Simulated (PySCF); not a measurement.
# C6H9: results and run times by method

C6H9 (SMILES C=CC=C[CH+]C) has 15 atoms, and is taken here with a charge of +1 and with spin multiplicity 1. An NMR calculation at the PBE0/pcSseg-1 level (147 basis functions) finished in 15 s in PySCF, on 1 thread of an Arm Neoverse V1. Every run below took under a minute.

Neighbour distances: C–C 1.35 to 1.45 Å, C–H 1.08 to 1.10 Å. NMR calculations, computed with PySCF 2.14.0 (with in-house routines). Settings: pcSseg-1 (147 functions); density fitting.
- CAM-B3LYP (continuum solvent, methanol): 31 s on 1 thread of an Arm Neoverse N1; mean C shielding 22.7 ppm, mean H shielding 24.94 ppm, HOMO–LUMO gap 6.44 eV
- PBE0 (also field gradients and a triplet excitation): 15 s on 1 thread of an Arm Neoverse V1; mean C shielding 28.2 ppm, mean H shielding 24.87 ppm, HOMO–LUMO gap 4.25 eV

No ratio is drawn from the two times, since the runs differ in hardware and settings.

Times are wall-clock times, each measured once on a host shared with other jobs, which makes it rough. The results hold for the settings shown, and need not be converged.
